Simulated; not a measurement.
# The cost of calculations on W23CuSe48

The system is a supercell of composition W23CuSe48. A run at the HSE06 level (72 atoms, 1×1×1 shifted k mesh) needed 2.7 min, on one NVIDIA H100 GPU and 4 threads of an AMD EPYC 7R13 (Zen 3), building on an earlier run. Every run below took under five minutes.

Cell: 72 atoms, edges of 11.258, 11.258 and 12.826 Å, angles of 90°, 90° and 120°, 19.55 Å³ per atom. Single points with forces, run with an electronic-structure code. Settings: spin-polarised; total moment held. Each one ran with one NVIDIA H100 GPU and 4 threads of an AMD EPYC 7R13 (Zen 3).

| Method | Basis | k mesh | Gap (eV) | Largest force (eV/Å) | Net moment (μB) | Wall time | Notes |
| --- | --- | --- | --- | --- | --- | --- | --- |
| PBE | PAW (an earlier set), 420 eV | 1×1×1 shifted | 0.20 | 0.013 | 1.00 | 9.9 s | started from an earlier run |
| r²SCAN | PAW (an earlier set), 500 eV | 2×2×2 shifted | 0.24 | 0.470 | 1.00 | 41 s |  |
| HSE06 | PAW (an earlier set), 420 eV | 1×1×1 shifted | – | 0.577 | – | 2.7 min | started from an earlier run; also populations, field gradients and analysis of states |

No ratio to PBE is drawn for r²SCAN or HSE06, since the runs differ in settings. At one k point in this cell, the results of HSE06 may be off.

Each time is the wall time of a single run on a shared host, where other jobs can slow it. Other jobs may have used the GPU too. The times of the program are those of a development build of December 2026. With spin, its times can include a search for a lower state. Gaps lie between the cell's highest filled and lowest empty level on the k mesh. Results belong to these settings; their convergence is not shown here.
